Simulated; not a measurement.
# The cost of calculations on CH3ClGaK

CH3ClGaK has 7 atoms, and is taken here as neutral and with spin multiplicity 1. A run at the r²SCAN-D4/def2-SVP level (103 basis functions) finished in 2.1 s, on 2 threads of an Arm Neoverse V2. Every run below took under ten seconds.

Neighbour distances include: K–Ga 3.45 Å, Ga–Cl 2.43 Å, Ga–C 2.00 Å, K–Cl 2.90 Å. No bond of normal length joins CHClGaK, H and H, which come within 0.79 Å. Single points, run with an electronic-structure code. Hardware for each run: 2 threads of an Arm Neoverse V2.

| Method | Basis | Energy (hartree) | Wall time | Notes |
| --- | --- | --- | --- | --- |
| r²SCAN-D4 | def2-SVP (103 functions) | −3024.22118 | 2.1 s | no search from other starts |
| HF | STO-3G (48 functions) | −2987.56185 | 1.2 s |  |

No cost ratio is given, since the runs differ in settings.

The r²SCAN-D4/def2-SVP run was launched with `dft run input.yaml --threads 2 --pin off --max-ram 4350MiB --events-out events.jsonl --progress --plain --runs-dir runs`.

Each time is the wall time of a single run on a host shared with other jobs, which makes it rough. The program was a development build of December 2026, and later builds may differ in speed. Unless noted, its times include a search for a lower state from other starts. The results hold for the settings shown, and need not be converged.
